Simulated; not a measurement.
# C2F6N2P2Pt at 6 levels of theory: results, times and hardware

C2F6N2P2Pt has 13 atoms, and is taken here as neutral and with spin multiplicity 3, which need not be its ground state. A run at the MP2/def2-SVP level (208 basis functions) needed 24 s, on 6 threads of an Intel Xeon at 2.5 GHz, building on an earlier run. Every run below took under five minutes.

Neighbour distances: Pt–P 2.30 Å, Pt–C 2.03 Å, P–F 1.59 Å, C–N 1.18 Å. Single points, run with an electronic-structure code. Settings: unrestricted; no search from other starts; core potential; started from an earlier run. Each one ran with 6 threads of an Intel Xeon at 2.5 GHz.
- LDA (def2-TZVP, 424 functions): 11 s; energy −1579.41709 hartree
- PBE-D4 (def2-TZVP, 424 functions): 17 s; energy −1586.39705 hartree
- r²SCAN-D4 (def2-TZVP, 424 functions): 38 s; energy −1587.08360 hartree
- PBE0-D4 (def2-TZVP, 424 functions): 53 s; energy −1586.35700 hartree
- PBE-QIDH (def2-TZVP, 424 functions; 20 frozen orbitals): 1.7 min; energy −1585.89499 hartree
- MP2 (def2-SVP, 208 functions; 20 frozen orbitals): 24 s; energy −1582.69059 hartree, correlation energy −2.29181 hartree

No ratio to PBE-D4/def2-TZVP is drawn for the higher levels, because of different settings or a start from an earlier run.

The MP2/def2-SVP run was launched with `dft run in.yaml --threads 6 --pin off --events-out ev --progress --plain --max-ram 7833MiB`.

Each time is the wall time of a single run on a host shared with other jobs, which makes it rough. The times of the program are those of a development build of December 2026. The results hold for the settings shown, and need not be converged.
